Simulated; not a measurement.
Timings for InGa2: PBE, PBE0 and more

InGa2 has 3 atoms, and is taken here with a charge of +1 and with spin multiplicity 3, which need not be its ground state. A run at the PBE0-D4/def2-TZVP level (146 basis functions) needed 4.9 s, on 4 threads of an Arm Neoverse V2. Every run below took under ten seconds.

Neighbour distances: In–Ga 2.82 Å, Ga–Ga 2.47 Å. Single points, run with an electronic-structure code. Settings: def2-TZVP (146 functions); unrestricted; no search from other starts; core potential. Hardware for each run: 4 threads of an Arm Neoverse V2.

Method     Energy (hartree)  Wall time  Notes
PBE-D4     −4039.04784       2.4 s      started from an earlier run
r²SCAN-D4  −4039.65665       5.5 s      started from an earlier run
PBE0-D4    −4039.10944       4.9 s

No ratio to PBE-D4 is drawn for r²SCAN-D4 or PBE0-D4, because of different settings or a start from an earlier run.

The PBE0-D4 run was launched with:
    dft run in.yaml --threads 4 --pin off --events-out ev --progress --plain --max-ram 3916MiB

Times are wall-clock times, each measured once on a host shared with other jobs, which makes it rough. The program was a development build of December 2026, and later builds may differ in speed. Results belong to these settings; their convergence is not shown here.
